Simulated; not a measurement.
How long does r²SCAN take for VCo3?

The system is a crystal of composition VCo3. A run at the r²SCAN level (4 atoms, 10×10×10 k mesh) took 28 s, on 1 thread of an Intel Xeon Platinum 8375C (Ice Lake). Every run below took under five minutes.

Cell: 4 atoms, space group Pm-3m, edges of 3.478 Å, angles of 90°, 10.51 Å³ per atom. Single points with forces and stress, computed with an electronic-structure code. Settings: no spin polarisation.

Method  Basis        k mesh    Gap (eV)  Pressure (GPa)  Wall time  Hardware                                        Notes
LDA     PAW, 500 eV  10×10×10  none      −10.9           23 s       1 thread, Intel Xeon Platinum 8375C (Ice Lake)  also Bader charges and fields on a grid
PBE     PAW, 420 eV  12×12×12  none      7.9             88 s       1 thread, Arm Neoverse V1                       also analysis of states
r²SCAN  PAW, 500 eV  10×10×10  none      −0.4            28 s       1 thread, Intel Xeon Platinum 8375C (Ice Lake)  also Bader charges and fields on a grid

No ratio to PBE is drawn for r²SCAN, since the runs differ in hardware and settings.

The r²SCAN run was launched with:
    dft run input.yaml --threads 1 --pin off --max-ram 2560MiB --backend cpu --events-out ev --progress --plain --runs-dir out

Times are wall-clock times, each measured once on a shared host, where other jobs can slow it. The program was a development build of December 2026, and later builds may differ in speed. Results belong to these settings; their convergence is not shown here.
